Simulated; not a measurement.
# Timings for CH3BClFO: SVWN5, CCSD(T) and more

CH3BClFO (SMILES CF.O=BCl) has 8 atoms, and is taken here as neutral and with spin multiplicity 1. A run at the CCSD(T)/def2-SVPD level (137 basis functions) took 97 s, on 1 thread of an Intel Xeon at 2.5 GHz (Skylake/Cascade Lake). Every run below took under five minutes.

Neighbour distances: B–Cl 1.64 Å, C–F 1.38 Å, B–O 1.19 Å, C–H 1.09 Å. No bond of normal length joins BOCl and CH3F, which come within 2.27 Å. Single points, computed with an electronic-structure code. Settings: def2-SVPD (137 functions). Each one ran with 1 thread of an Intel Xeon at 2.5 GHz (Skylake/Cascade Lake).

| Method | Energy (hartree) | Correlation energy (hartree) | Wall time | Notes |
| --- | --- | --- | --- | --- |
| SVWN5 | −696.47869 | – | 6.0 s |  |
| B97M-V | −699.59881 | – | 34 s |  |
| r²SCAN-D4 | −699.62457 | – | 17 s |  |
| B3LYP-D4 | −699.80722 | – | 15 s |  |
| HSE06-D4 | −699.35085 | – | 15 s |  |
| r²SCAN50-D4 | −699.55656 | – | 21 s |  |
| RPA@PBE | −698.98670 | −1.19096 | 23 s | 9 frozen orbitals |
| CCSD(T) | −698.66776 | −0.82580 | 97 s | 9 frozen orbitals |

No ratio to SVWN5 is drawn for the higher levels, because of different settings or possibly different loads on the hosts. A busy host probably lengthened several of these runs.

The CCSD(T) run was launched with `dft run run.yaml --threads 1 --pin off --max-ram 2610MiB --events-out events.jsonl --progress --plain --runs-dir runs`.

Each time is the wall time of a single run on a host shared with other jobs, which makes it rough. The program was a development build of December 2026, and later builds may differ in speed. Unless noted, its times include a search for a lower state from other starts. The results hold for the settings shown, and need not be converged.
